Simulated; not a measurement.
# CH3BSi at 2 levels of theory: results, times and hardware

CH3BSi (SMILES B[C]=[SiH+]) has 6 atoms, and is taken here with a charge of +1 and with spin multiplicity 2. A run at the r²SCAN-D4/def2-SVP level (61 basis functions) needed 2.6 s, on 1 thread of an Arm Neoverse V1. Every run below took under ten seconds.

Neighbour distances: Si–C 1.73 Å, B–C 1.44 Å, Si–H 1.44 Å, B–H 1.17 Å. Single points, computed with an electronic-structure code. Settings: unrestricted. Hardware for each run: 1 thread of an Arm Neoverse V1.

| Method | Basis | Energy (hartree) | Wall time | Notes |
| --- | --- | --- | --- | --- |
| r²SCAN-D4 | def2-SVP (61 functions) | −353.56406 | 2.6 s | no search from other starts |
| HF | STO-3G (22 functions) | −348.73550 | 0.44 s |  |

No cost ratio is given, since the runs differ in settings. ⟨S²⟩ of the unrestricted determinant reaches 1.43, against 0.75 for a pure spin state.

The r²SCAN-D4/def2-SVP run was launched with `dft run input.yaml --threads 1 --pin off --max-ram 2610MiB --events-out events.jsonl --progress --plain --runs-dir runs`.

Times are wall-clock times, each measured once on a host shared with other jobs, which makes it rough. The program was a development build of December 2026, and later builds may differ in speed. Unless noted, its times include a search for a lower state from other starts. The results hold for the settings shown, and need not be converged.
